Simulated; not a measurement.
# How long does PBE-QIDH take for C2H3Cl3CuN?

C2H3Cl3CuN has 10 atoms, and is taken here as neutral and with spin multiplicity 1. A run at the PBE-QIDH/def2-TZVPD level (324 basis functions) took 22 s, on 4 threads of an AMD EPYC 7R43 (Zen 3), building on an earlier run. Every run below took under a minute.

Neighbour distances include: Cu–Cl 2.25 to 2.28 Å, Cu–N 2.01 Å, C–N 1.16 Å, C–C 1.45 Å. Single points, run with an electronic-structure code. Settings: def2-TZVPD (324 functions); no search from other starts. Each one ran with 4 threads of an AMD EPYC 7R43 (Zen 3).
- PBE-D4 (started from an earlier run): 6.0 s; energy −3153.07611 hartree, HOMO–LUMO gap 0.20 eV
- PBE0-D4: 14 s; energy −3153.15429 hartree, HOMO–LUMO gap 2.07 eV
- PBE-QIDH (27 frozen orbitals; started from an earlier run): 22 s; energy −3152.58039 hartree

No ratio to PBE-D4 is drawn for PBE0-D4 or PBE-QIDH, because of different settings or a start from an earlier run.

The PBE-QIDH run was launched with `dft run in.yaml --threads 4 --pin off --events-out ev --progress --plain --max-ram 4787MiB`.

Times are wall-clock times, each measured once on a shared host, where other jobs can slow it. The times of the program are those of a development build of December 2026. The results hold for the settings shown, and need not be converged.
